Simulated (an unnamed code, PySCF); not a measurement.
# The cost of calculations on C7H7FO

C7H7FO (SMILES COc1ccccc1F) has 16 atoms, and is taken here as neutral and with spin multiplicity 1. A run at the CCSD(T)/def2-SVP level (161 basis functions) took 2.5 min in the unnamed code, on 2 threads of an Arm Neoverse V2.

Neighbour distances: C–F 1.33 Å, C–O 1.34 to 1.40 Å, C–C 1.38 to 1.41 Å, C–H 1.09 to 1.10 Å. Single points, run with the unnamed code. Hardware for each run: 2 threads of an Arm Neoverse V2.

| Method | Basis | Energy (hartree) | Correlation energy (hartree) | Wall time | Notes |
| --- | --- | --- | --- | --- | --- |
| MP2 | def2-TZVPP (377 functions) | −445.19427 | −1.59163 | 29 s | 9 frozen orbitals |
| CCSD(T) | def2-SVP (161 functions) | −444.47119 | −1.37891 | 2.5 min | 9 frozen orbitals |

No cost ratio is given, since the runs differ in settings.

Another geometry was used too. Neighbour distances: C–F 1.35 Å, C–O 1.36 to 1.41 Å, C–C 1.38 to 1.40 Å, C–H 1.08 to 1.09 Å. NMR calculation, computed with PySCF 2.14.0 (with in-house routines). Settings: pcSseg-1 (188 functions); density fitting; PBE0. Result: mean C shielding 63.3 ppm, mean H shielding 25.92 ppm, HOMO–LUMO gap 6.36 eV.

Neighbour distances: C–F 1.35 Å, C–O 1.36 to 1.41 Å, C–C 1.38 to 1.40 Å, C–H 1.08 to 1.09 Å. Single point, run with the unnamed code. Settings: def2-SVP (161 functions); no search from other starts. r²SCAN-D4 took 5.4 s on 2 threads of an Arm Neoverse V2. Result: energy −445.43584 hartree, HOMO–LUMO gap 4.75 eV.

The CCSD(T)/def2-SVP run was launched with `dft run input.yaml --threads 2 --pin off --max-ram 5220MiB --events-out events.jsonl --progress --plain --runs-dir runs`.

Each time is the wall time of a single run on a host shared with other jobs, which makes it rough. The unnamed code was a development build of December 2026, and later builds may differ in speed. Unless noted, its times include a search for a lower state from other starts. Results belong to these settings; their convergence is not shown here.
